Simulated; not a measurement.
# Timings for SiH4SO2: HF and r²SCAN

SiH4SO2 (SMILES O.O=[SiH]S) has 8 atoms, and is taken here as neutral and with spin multiplicity 1. A run at the r²SCAN-D4/def2-SVP level (84 basis functions) needed 1.4 s, on 2 threads of an Arm Neoverse V1. Every run below took under ten seconds.

Neighbour distances include: Si–S 2.16 Å, Si–O 1.51 Å, S–H 1.32 Å, Si–H 1.44 Å. No bond of normal length joins H2O and SiH2SO, which come within 2.26 Å. Single points, run with an electronic-structure code. Each run used 2 threads of an Arm Neoverse V1.

| Method | Basis | Energy (hartree) | Wall time | Notes |
| --- | --- | --- | --- | --- |
| r²SCAN-D4 | def2-SVP (84 functions) | −840.11866 | 1.4 s | no search from other starts |
| HF | STO-3G (32 functions) | −828.69820 | 0.12 s |  |

No cost ratio is given, since the runs differ in settings.

The r²SCAN-D4/def2-SVP run was launched with `dft run input.yaml --threads 2 --pin off --max-ram 4350MiB --events-out events.jsonl --progress --plain --runs-dir runs`.

Times are wall-clock times, each measured once on a shared host, where other jobs can slow it. The times of the program are those of a development build of December 2026. Unless noted, its times include a search for a lower state from other starts. The results hold for the settings shown, and need not be converged.
